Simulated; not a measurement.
# CHClFTe: results and run times by method

CHClFTe (SMILES FC=[Te+]Cl) has 5 atoms, and is taken here with a charge of +1 and with spin multiplicity 3, which need not be its ground state. A run at the PBE0/def2-TZVPD level (191 basis functions) took 22 s, on 1 thread of an Arm Neoverse V2. Every run below took under a minute.

Neighbour distances: Te–Cl 2.31 Å, C–Te 2.02 Å, C–F 1.28 Å, C–H 1.11 Å. Single point, run with an electronic-structure code. Settings: def2-TZVPD (191 functions); unrestricted; core potential. PBE0 took 22 s on 1 thread of an Arm Neoverse V2. Result: energy −866.16583 hartree.

Another geometry was used too. Neighbour distances: Te–Cl 2.26 Å, C–Te 2.01 Å, C–F 1.29 Å, C–H 1.09 Å. Single point, run with an electronic-structure code. Settings: def2-SVP (77 functions); unrestricted; no search from other starts; core potential. r²SCAN-D4 took 4.8 s on 1 thread of an Arm Neoverse V2. Result: energy −866.11189 hartree.

The PBE0/def2-TZVPD run was launched with `dft run input.yaml --threads 1 --pin off --max-ram 2610MiB --events-out events.jsonl --progress --plain --runs-dir runs`.

Times are wall-clock times, each measured once on a host shared with other jobs, which makes it rough. The times of the program are those of a development build of December 2026. Unless noted, its times include a search for a lower state from other starts. Results belong to these settings; their convergence is not shown here.
